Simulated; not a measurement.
# Timings for Ba2ZnSb2: PBE and r²SCAN

The system is a crystal of composition Ba2ZnSb2. A relaxation of cell and atoms at the r²SCAN+rVV10 level (5 atoms, 8×8×8 k mesh) took 4.5 min, on 2 threads of an Arm Neoverse V2.

Starting cell: 5 atoms, space group Immm, edges of 10.726 Å, angles of 155.4°, 156.7° and 34.1°, 40.61 Å³ per atom. Relaxation of cell and atoms, run with an electronic-structure code. Settings: plane waves to 500 eV with PAW; an 8×8×8 k mesh; no spin polarisation. r²SCAN+rVV10 took 4.5 min on 2 threads of an Arm Neoverse V2. Result: relaxed volume 41.61 Å³/atom, no gap.

Starting cell: 5 atoms, space group Immm, edges of 6.624 Å, angles of 136.4°, 119.5° and 77.5°, 33.92 Å³ per atom. Relaxation of cell and atoms, computed with an electronic-structure code. Settings: plane waves to 420 eV with PAW; an 8×8×8 k mesh; no spin polarisation. PBE took 3.5 min on 1 thread of an Intel Xeon Platinum 8488C (Sapphire Rapids). Result: relaxed volume 34.37 Å³/atom, no gap.

The r²SCAN+rVV10 run was launched with `dft run input.yaml --threads 2 --pin off --max-ram 2211MiB --backend cpu --events-out ev --progress --plain --runs-dir out`.

Times are wall-clock times, each measured once on a host shared with other jobs, which makes it rough. The program was a development build of December 2026, and later builds may differ in speed. The results hold for the settings shown, and need not be converged.
